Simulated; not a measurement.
How long does r²SCAN take for C3H2FGa?

C3H2FGa has 7 atoms, and is taken here as neutral and with spin multiplicity 1. A run at the r²SCAN-D4/def2-SVP level (98 basis functions) finished in 1.8 s, on 2 threads of an Intel Xeon Platinum 8259CL (Cascade Lake). Every run below took under ten seconds.

Neighbour distances include: Ga–F 2.18 Å, Ga–C 2.22 Å, C–F 1.56 Å, C–C 1.20 to 1.42 Å. Single points, run with an electronic-structure code. Each run used 2 threads of an Intel Xeon Platinum 8259CL (Cascade Lake).

Method     Basis                    Energy (hartree)  Wall time  Notes
r²SCAN-D4  def2-SVP (98 functions)  −2139.57444       1.8 s      no search from other starts
HF         STO-3G (40 functions)    −2112.09617       1.5 s

No ratio is drawn from the two times, since the runs differ in settings.

The r²SCAN-D4/def2-SVP run was launched with:
    dft run input.yaml --threads 2 --pin off --max-ram 4350MiB --events-out events.jsonl --progress --plain --runs-dir runs

Each time is the wall time of a single run on a host shared with other jobs, which makes it rough. The times of the program are those of a development build of December 2026. Unless noted, its times include a search for a lower state from other starts. Results belong to these settings; their convergence is not shown here.
